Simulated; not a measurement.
The cost of calculations on BGeP

BGeP has 3 atoms, and is taken here as neutral and with spin multiplicity 3, which need not be its ground state. A run at the CCSDT(Q)/cc-pVTZ level (107 basis functions) needed 55 s, on one NVIDIA H100 GPU and 2 threads of an AMD EPYC 7R13 (Zen 3). Every run below took under a minute.

Neighbour distances: Ge–P 2.24 Å, B–Ge 2.18 Å, B–P 1.79 Å. Single points, run with an electronic-structure code. Settings: cc-pVTZ (107 functions); unrestricted.

Method    Energy (hartree)  Correlation energy (hartree)  Wall time  Hardware                                            Notes
PBE       −2442.65242       –                             20 s       1 × NVIDIA H100 + 2 threads, AMD EPYC 7R13 (Zen 3)
r²SCAN    −2443.11075       –                             30 s       1 × NVIDIA H100 + 2 threads, AMD EPYC 7R13 (Zen 3)
HF        −2440.75807       –                             4.7 s      1 thread, AMD EPYC 7R13 (Zen 3)
B3LYP     −2443.21911       –                             21 s       1 × NVIDIA H100 + 2 threads, AMD EPYC 7R13 (Zen 3)
PBE0      −2442.73222       –                             31 s       1 × NVIDIA H100 + 2 threads, AMD EPYC 7R13 (Zen 3)
ωB97M-V   −2443.00944       –                             33 s       1 × NVIDIA H100 + 2 threads, AMD EPYC 7R13 (Zen 3)
B2PLYP    −2442.59684       –                             19 s       1 × NVIDIA H100 + 2 threads, AMD EPYC 7R13 (Zen 3)  20 frozen orbitals
RPA@PBE   −2441.24130       −0.52490                      39 s       1 × NVIDIA H100 + 2 threads, AMD EPYC 7R13 (Zen 3)  20 frozen orbitals
CCSD(T)   −2441.09473       −0.33667                      13 s       1 × NVIDIA H100 + 2 threads, AMD EPYC 7R13 (Zen 3)  20 frozen orbitals
CCSDT(Q)  −2441.09844       −0.34037                      55 s       1 × NVIDIA H100 + 2 threads, AMD EPYC 7R13 (Zen 3)  20 frozen orbitals

No ratio to PBE is drawn for the higher levels, because of searches for a lower state. CCSDT(Q) lies 3.71 millihartree below CCSD(T).

Another geometry was used too. Neighbour distances: Ge–P 2.24 Å, B–Ge 2.20 Å, B–P 1.77 Å. The geometry need not be a minimum. Single points, run with an electronic-structure code. Hardware for each run: 1 thread of an Arm Neoverse V2.

Method          Basis                   Energy (hartree)  Correlation energy (hartree)  Wall time  Notes
PBE             cc-pVDZ (59 functions)  −2442.56676       –                             4.8 s      unrestricted
MP2             6-31G (51 functions)    −2440.58315       −0.29610                      2.3 s      15 frozen orbitals; unrestricted
SC-NEVPT2(2,8)  cc-pVDZ (59 functions)  −2440.88861       –                             13 s       frozen core; restricted open-shell

No ratio to PBE/cc-pVDZ is drawn for MP2/6-31G or SC-NEVPT2(2,8)/cc-pVDZ, since the runs differ in settings.

The CCSDT(Q)/cc-pVTZ run was launched with:
    dft run in.yaml --threads 2 --pin off --events-out ev --progress --plain --max-ram 24576MiB --backend cuda --devices 0, --max-vram 18GiB

Each time is the wall time of a single run on a shared host, where other jobs can slow it. Other jobs may have used the GPU too. The program was a development build of December 2026, and later builds may differ in speed. Unless noted, its times include a search for a lower state from other starts. The results hold for the settings shown, and need not be converged.
